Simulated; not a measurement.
# C2H9BSSi: results and run times by method

C2H9BSSi (SMILES C[SiH2]C1[BH2-][SH+]1) has 14 atoms, and is taken here as neutral and with spin multiplicity 1. A run at the CCSD(T)/def2-SVP level (123 basis functions) took 7.5 s, on 2 threads of an Intel Xeon 6975P-C (Granite Rapids). Every run below took under ten seconds.

Neighbour distances include: C–S 1.88 Å, B–S 2.14 Å, Si–C 1.88 Å, B–C 1.57 Å. Single points, run with an electronic-structure code. Each run used 2 threads of an Intel Xeon 6975P-C (Granite Rapids).
- MP2 (def2-TZVPP, 303 functions; 13 frozen orbitals): 7.5 s; energy −792.94925 hartree, correlation energy −0.77191 hartree
- CCSD(T) (def2-SVP, 123 functions; 13 frozen orbitals): 7.5 s; energy −792.53309 hartree, correlation energy −0.71196 hartree

No cost ratio is given, since the runs differ in settings.

Another geometry was used too. Neighbour distances include: C–S 1.86 Å, B–S 2.00 Å, Si–C 1.89 to 1.90 Å, B–C 1.57 Å. Single point, computed with an electronic-structure code. Settings: def2-SVP (123 functions); no search from other starts. r²SCAN-D4 took 1.4 s on 2 threads of an Intel Xeon 6975P-C (Granite Rapids). Result: energy −793.73756 hartree, HOMO–LUMO gap 6.30 eV.

The CCSD(T)/def2-SVP run was launched with `dft run input.yaml --threads 2 --pin off --max-ram 5220MiB --events-out events.jsonl --progress --plain --runs-dir runs`.

Times are wall-clock times, each measured once on a host shared with other jobs, which makes it rough. The program was a development build of December 2026, and later builds may differ in speed. Unless noted, its times include a search for a lower state from other starts. The results hold for the settings shown, and need not be converged.
